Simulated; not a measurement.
C3H7B2F2N at 2 levels of theory: results, times and hardware

C3H7B2F2N (SMILES BN1CCC1B(F)F) has 15 atoms, and is taken here as neutral and with spin multiplicity 1. A run at the r²SCAN-D4/def2-SVP level (147 basis functions) took 1.7 s, on 4 threads of an Arm Neoverse V2.

Neighbour distances include: B–F 1.31 to 1.32 Å, C–N 1.46 to 1.47 Å, C–C 1.53 to 1.55 Å, B–N 1.37 Å. Single points, run with an electronic-structure code. Hardware for each run: 4 threads of an Arm Neoverse V2.

Method     Basis                     Energy (hartree)  Wall time  Notes
r²SCAN-D4  def2-SVP (147 functions)  −422.24752        1.7 s      no search from other starts
HF         STO-3G (47 functions)     −415.02009        0.16 s

No cost ratio is given, since the runs differ in settings.

The r²SCAN-D4/def2-SVP run was launched with:
    dft run input.yaml --threads 4 --pin off --max-ram 7830MiB --events-out events.jsonl --progress --plain --runs-dir runs

Each time is the wall time of a single run on a shared host, where other jobs can slow it. The times of the program are those of a development build of December 2026. Unless noted, its times include a search for a lower state from other starts. The results hold for the settings shown, and need not be converged.
